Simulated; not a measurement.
# How long does CCSD(T) take for C2H6N2Si3?

C2H6N2Si3 (SMILES N#C[SiH2][SiH]([SiH3])C#N) has 13 atoms, and is taken here as neutral and with spin multiplicity 1. A run at the CCSD(T)/def2-SVP level (140 basis functions) needed 27 s, on 2 threads of an Intel Xeon Platinum 8259CL (Cascade Lake). Every run below took under a minute.

Neighbour distances: Si–Si 2.36 Å, Si–C 1.86 Å, C–N 1.17 Å, Si–H 1.50 Å. Single points, run with an electronic-structure code. Each one ran with 2 threads of an Intel Xeon Platinum 8259CL (Cascade Lake).
- MP2 (def2-TZVPP, 334 functions; 19 frozen orbitals): 18 s; energy −1056.06224 hartree, correlation energy −1.03734 hartree
- CCSD(T) (def2-SVP, 140 functions; 19 frozen orbitals): 27 s; energy −1055.44534 hartree, correlation energy −0.94786 hartree

No ratio is drawn from the two times, since the runs differ in settings.

Another geometry was used too. Neighbour distances: Si–Si 2.33 Å, Si–C 1.87 Å, C–N 1.15 Å, Si–H 1.46 to 1.48 Å. Single point, computed with an electronic-structure code. Settings: def2-SVP (140 functions); no search from other starts. r²SCAN-D4 took 2.5 s on 2 threads of an Intel Xeon Platinum 8259CL (Cascade Lake). Result: energy −1057.16709 hartree, HOMO–LUMO gap 6.02 eV.

The CCSD(T)/def2-SVP run was launched with `dft run input.yaml --threads 2 --pin off --max-ram 5220MiB --events-out events.jsonl --progress --plain --runs-dir runs`.

Each time is the wall time of a single run on a host shared with other jobs, which makes it rough. The times of the program are those of a development build of December 2026. Unless noted, its times include a search for a lower state from other starts. The results hold for the settings shown, and need not be converged.
